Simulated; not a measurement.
# The cost of calculations on C6H5ClS

C6H5ClS (SMILES C=Cc1sccc1Cl) has 13 atoms, and is taken here as neutral and with spin multiplicity 1. A run at the CCSD(T)/def2-SVP level (145 basis functions) needed 62 s, on 2 threads of an Arm Neoverse V2. Every run below took under five minutes.

Neighbour distances: C–Cl 1.74 Å, C–S 1.73 to 1.75 Å, C–C 1.34 to 1.45 Å, C–H 1.09 Å. Single points, run with an electronic-structure code. Each run used 2 threads of an Arm Neoverse V2.

| Method | Basis | Energy (hartree) | Correlation energy (hartree) | HOMO–LUMO gap (eV) | Dipole (D) | Wall time | Notes |
| --- | --- | --- | --- | --- | --- | --- | --- |
| PBE0 | def2-SVPD (214 functions) | −1089.02877 | – | 4.90 | 1.19 | 14 s | also forces |
| MP2 | def2-TZVPP (340 functions) | −1088.53094 | −1.31655 | – | – | 24 s | 16 frozen orbitals |
| CCSD(T) | def2-SVP (145 functions) | −1087.81582 | −1.15438 | – | – | 62 s | 16 frozen orbitals |

No ratio to PBE0/def2-SVPD is drawn for MP2/def2-TZVPP or CCSD(T)/def2-SVP, since the runs differ in settings.

Another geometry was used too. Neighbour distances: C–Cl 1.72 Å, C–S 1.72 to 1.74 Å, C–C 1.33 to 1.44 Å, C–H 1.07 to 1.08 Å. Single point, run with an electronic-structure code. Settings: def2-SVP (145 functions); no search from other starts. r²SCAN-D4 took 4.2 s on 2 threads of an Arm Neoverse V2. Result: energy −1089.38196 hartree, HOMO–LUMO gap 3.53 eV.

The CCSD(T)/def2-SVP run was launched with `dft run input.yaml --threads 2 --pin off --max-ram 5220MiB --events-out events.jsonl --progress --plain --runs-dir runs`.

Times are wall-clock times, each measured once on a host shared with other jobs, which makes it rough. The times of the program are those of a development build of December 2026. Unless noted, its times include a search for a lower state from other starts. Results belong to these settings; their convergence is not shown here.
